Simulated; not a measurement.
# C3H7AlO2 at 8 levels of theory: results, times and hardware

C3H7AlO2 has 13 atoms, and is taken here as neutral and with spin multiplicity 1. A run at the CCSD(T)/def2-TZVPP level (295 basis functions) finished in 6.6 min, on 4 threads of an Intel Xeon Platinum 8488C (Sapphire Rapids). Every run below took under ten minutes.

Neighbour distances include: Al–O 1.66 to 1.72 Å, Al–C 1.94 to 2.27 Å, C–O 1.40 to 1.45 Å, C–C 1.55 Å. Single points, run with an electronic-structure code. Each run used 4 threads of an Intel Xeon Platinum 8488C (Sapphire Rapids).

| Method | Basis | Energy (hartree) | Correlation energy (hartree) | HOMO–LUMO gap (eV) | Dipole (D) | Wall time | Notes |
| --- | --- | --- | --- | --- | --- | --- | --- |
| PBE-D4 | def2-TZVPP (295 functions) | −511.14269 | – | 5.13 | 1.27 | 6.0 s | also forces |
| r²SCAN-D4 | def2-TZVPP (295 functions) | −511.42373 | – | 5.86 | 1.35 | 8.5 s | also forces |
| PBE0-D4 | def2-TZVPP (295 functions) | −511.18041 | – | 7.48 | – | 5.5 s |  |
| ωB97M-V | def2-TZVPP (295 functions) | −511.47486 | – | 11.40 | 1.40 | 9.0 s | also forces |
| ωB97X-V | def2-TZVPP (295 functions) | −511.47004 | – | 11.84 | – | 9.5 s |  |
| B2PLYP | def2-TZVPP (295 functions) | −511.27337 | – | – | – | 4.9 s | 10 frozen orbitals |
| MP2 | def2-QZVPP (565 functions) | −510.66026 | −1.13342 | – | – | 23 s | 10 frozen orbitals |
| CCSD(T) | def2-TZVPP (295 functions) | −510.64215 | −1.13537 | – | – | 6.6 min | 10 frozen orbitals |

On like hardware and at like settings, r²SCAN-D4/def2-TZVPP took about 1.4 times as long as PBE-D4/def2-TZVPP, and ωB97M-V/def2-TZVPP about 1.5 times. No ratio to PBE-D4/def2-TZVPP is drawn for the other higher levels, since the runs differ in settings.

The CCSD(T)/def2-TZVPP run was launched with `dft run in.yaml --threads 4 --pin off --events-out ev --progress --plain --max-ram 10444MiB`.

Each time is the wall time of a single run on a host shared with other jobs, which makes it rough. The program was a development build of December 2026, and later builds may differ in speed. Unless noted, its times include a search for a lower state from other starts. The results hold for the settings shown, and need not be converged.
